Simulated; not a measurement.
Timings for TaHCl: PBE, CCSD(T) and more

TaHCl has 3 atoms, and is taken here as neutral and with spin multiplicity 4, which need not be its ground state. A run at the CCSD(T)/def2-QZVPP level (181 basis functions) took 29 s, on one NVIDIA H100 GPU and 2 threads of an AMD EPYC 7R13 (Zen 3). Every run below took under five minutes.

Neighbour distances: Ta–Cl 2.31 Å, Ta–H 1.86 Å. The geometry need not be a minimum. Single points, computed with an electronic-structure code. Settings: core potential.

Method          Basis                       Energy (hartree)  Correlation energy (hartree)  Wall time  Hardware                                            Notes
PBE             def2-SVP (55 functions)     −517.42445        –                             9.5 s      1 thread, Intel Xeon 6975P-C (Granite Rapids)       unrestricted
r²SCAN          def2-SVP (55 functions)     −517.59404        –                             21 s       1 thread, Intel Xeon 6975P-C (Granite Rapids)       unrestricted
HF              def2-SVP (55 functions)     −516.31869        –                             2.5 s      1 thread, Intel Xeon 6975P-C (Granite Rapids)       unrestricted
B3LYP           def2-SVP (55 functions)     −517.62721        –                             5.0 s      1 thread, Intel Xeon 6975P-C (Granite Rapids)       unrestricted
HSE06           def2-SVP (55 functions)     −517.41869        –                             6.0 s      1 thread, Intel Xeon 6975P-C (Granite Rapids)       unrestricted
ωB97M-V         def2-SVP (55 functions)     −517.47631        –                             24 s       1 thread, Intel Xeon 6975P-C (Granite Rapids)       unrestricted
B2PLYP          def2-SVP (55 functions)     −517.24910        –                             8.5 s      1 thread, Intel Xeon 6975P-C (Granite Rapids)       9 frozen orbitals; unrestricted
MP2             def2-SVP (55 functions)     −516.51526        −0.20148                      4.5 s      1 thread, Arm Neoverse V2                           9 frozen orbitals; restricted open-shell; density fitting
RPA@PBE         def2-SVP (55 functions)     −516.66972        −0.38236                      12 s       1 thread, Intel Xeon 6975P-C (Granite Rapids)       9 frozen orbitals; unrestricted
SC-NEVPT2(5,5)  def2-SVP (55 functions)     −516.51160        –                             4.6 s      1 thread, Arm Neoverse V2                           frozen core; restricted open-shell
CCSD(T)         def2-SVP (55 functions)     −516.55014        −0.23145                      8.5 s      1 thread, Intel Xeon 6975P-C (Granite Rapids)       9 frozen orbitals; unrestricted
CCSD(T)         def2-QZVPP (181 functions)  −516.85383        −0.34622                      29 s       1 × NVIDIA H100 + 2 threads, AMD EPYC 7R13 (Zen 3)  9 frozen orbitals; unrestricted
CCSDT(Q)        def2-SVP (55 functions)     −516.55162        −0.23292                      60 s       1 thread, Intel Xeon 6975P-C (Granite Rapids)       9 frozen orbitals; unrestricted

No ratio to PBE/def2-SVP is drawn for the higher levels, because of different hardware or settings or searches for a lower state. CCSDT(Q)/def2-SVP lies 1.48 millihartree below CCSD(T)/def2-SVP.

The CCSD(T)/def2-QZVPP run was launched with:
    dft run in.yaml --threads 2 --pin off --events-out ev --progress --plain --max-ram 24576MiB --backend cuda --devices 0, --max-vram 18GiB

Times are wall-clock times, each measured once on a shared host, where other jobs can slow it. Other jobs may have used the GPU too. The program was a development build of December 2026, and later builds may differ in speed. Unless noted, its times include a search for a lower state from other starts. Results belong to these settings; their convergence is not shown here.
